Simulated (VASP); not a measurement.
Zr: results and run times by method

The system is a crystal of composition Zr. A relaxation of cell and atoms at the r²SCAN level (2 atoms, 6×6×6 k mesh) finished in 4.2 min in VASP, with 1 MPI rank on an Intel Xeon Platinum 8259CL (Cascade Lake). Every run below took under five minutes.

Starting cell: 2 atoms, space group Fd-3m, edges of 4.235 Å, angles of 60°, 26.85 Å³ per atom. Relaxations of cell and atoms, computed with VASP 6.6.1. Settings: a 6×6×6 k mesh; no spin polarisation.

Method  Basis                Relaxed volume (Å³/atom)  Gap (eV)  Wall time  Hardware
PBEsol  PAW (Zr_sv), 500 eV  29.03                     none      35 s       1 MPI rank, Intel Xeon Platinum 8488C (Sapphire Rapids)
r²SCAN  PAW (Zr_sv), 600 eV  29.73                     none      4.2 min    1 MPI rank, Intel Xeon Platinum 8259CL (Cascade Lake)

No ratio is drawn from the two times, since the runs differ in hardware and settings. The time of r²SCAN includes a first step with PBE, which took 13 s.

Each step of the r²SCAN run was launched with:
    mpirun -np 1 vasp_std > vasp.out

Times are wall-clock times, each measured once on a host shared with other jobs, which makes it rough. Results belong to these settings; their convergence is not shown here.
